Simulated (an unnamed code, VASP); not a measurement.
# What r²SCAN cost for NbBSe4

The system is a crystal of composition NbBSe4. A relaxation of cell and atoms at the r²SCAN+rVV10 level (6 atoms, 6×6×6 k mesh) needed 21 min in VASP, with 1 MPI rank on an Intel Xeon 6975P-C (Granite Rapids).

Starting cell: 6 atoms, space group F-43m, edges of 5.407 Å, angles of 60°, 18.63 Å³ per atom. Relaxation of cell and atoms, computed with VASP 6.6.1. Settings: plane waves to 600 eV with PAW (B, Nb_sv, Se); a 6×6×6 k mesh; no spin polarisation. r²SCAN+rVV10 took 21 min with 1 MPI rank on an Intel Xeon 6975P-C (Granite Rapids). Result: relaxed volume 19.15 Å³/atom, no gap.

The time of r²SCAN+rVV10 includes a first step with PBE, which took 41 s.

Starting cell: 6 atoms, space group P1, edges of 5.414, 5.471 and 5.487 Å, angles of 59.3°, 59.6° and 58.4°, 18.74 Å³ per atom. Relaxation of cell and atoms, computed with the unnamed code. Settings: plane waves to 420 eV with PAW; a 4×4×4 k mesh; no spin polarisation; PBEsol. Result: relaxed volume 20.47 Å³/atom, no gap.

Each step of the r²SCAN+rVV10 run was launched with `mpirun -np 1 vasp_std > vasp.out`.

Each time is the wall time of a single run on a host shared with other jobs, which makes it rough. Results belong to these settings; their convergence is not shown here.
